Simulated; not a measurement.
# Timings for C2H3BF2: PBE0 and B3LYP

C2H3BF2 (SMILES C=C(F)BF) has 8 atoms, and is taken here as neutral and with spin multiplicity 1. A geometry optimisation at the B3LYP-D4/def2-SVP level (85 basis functions) took 17 s, on 2 threads of an Arm Neoverse V1. Every run below took under a minute.

Neighbour distances at the start include: C–F 1.36 Å, B–F 1.31 Å, C–C 1.33 Å, B–C 1.56 Å. Geometry optimisations, run with an electronic-structure code. Settings: def2-SVP (85 functions).
- B3LYP-D4 (unrestricted): 17 s on 2 threads of an Arm Neoverse V1; energy −302.35853 hartree, dipole 2.05 D
- PBE0: 23 s on 1 thread of an Intel Xeon Platinum 8488C (Sapphire Rapids); energy −302.02413 hartree, dipole 2.04 D

No cost ratio is given, since the runs differ in hardware and settings.

The B3LYP-D4 run was launched with `dft run input.yaml --threads 2 --pin off --max-ram 3072MiB --backend cpu --events-out ev --progress --plain --runs-dir out`.

Times are wall-clock times, each measured once on a host shared with other jobs, which makes it rough. The times of the program are those of a development build of December 2026. Unless noted, its times include a search for a lower state from other starts. Results belong to these settings; their convergence is not shown here.
